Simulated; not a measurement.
# What PBE0 and CCSD(T) cost for InSi2H3Cl

InSi2H3Cl has 7 atoms, and is taken here with a charge of +1 and with spin multiplicity 1. A run at the CCSD(T)/def2-SVP level (95 basis functions) finished in 6.9 s, on 1 thread of an Intel Xeon Platinum 8488C (Sapphire Rapids).

Neighbour distances: In–Si 3.08 Å, Si–Cl 2.22 to 2.55 Å, Si–Si 2.33 Å, Si–H 1.48 to 1.51 Å. Single points, computed with an electronic-structure code. Settings: core potential. Each run used 1 thread of an Intel Xeon Platinum 8488C (Sapphire Rapids).

| Method | Basis | Energy (hartree) | Correlation energy (hartree) | HOMO–LUMO gap (eV) | Wall time | Notes |
| --- | --- | --- | --- | --- | --- | --- |
| PBE0 | def2-TZVPD (215 functions) | −1230.54908 | – | 4.28 | 13 s | also forces |
| MP2 | def2-TZVPP (218 functions) | −1228.83685 | −0.67258 | – | 9.0 s | 19 frozen orbitals |
| CCSD(T) | def2-SVP (95 functions) | −1228.23896 | −0.43986 | – | 6.9 s | 19 frozen orbitals |

No ratio to PBE0/def2-TZVPD is drawn for MP2/def2-TZVPP or CCSD(T)/def2-SVP, since the runs differ in settings.

The CCSD(T)/def2-SVP run was launched with `dft run input.yaml --threads 1 --pin off --max-ram 2610MiB --events-out events.jsonl --progress --plain --runs-dir runs`.

Each time is the wall time of a single run on a shared host, where other jobs can slow it. The program was a development build of December 2026, and later builds may differ in speed. Unless noted, its times include a search for a lower state from other starts. Results belong to these settings; their convergence is not shown here.
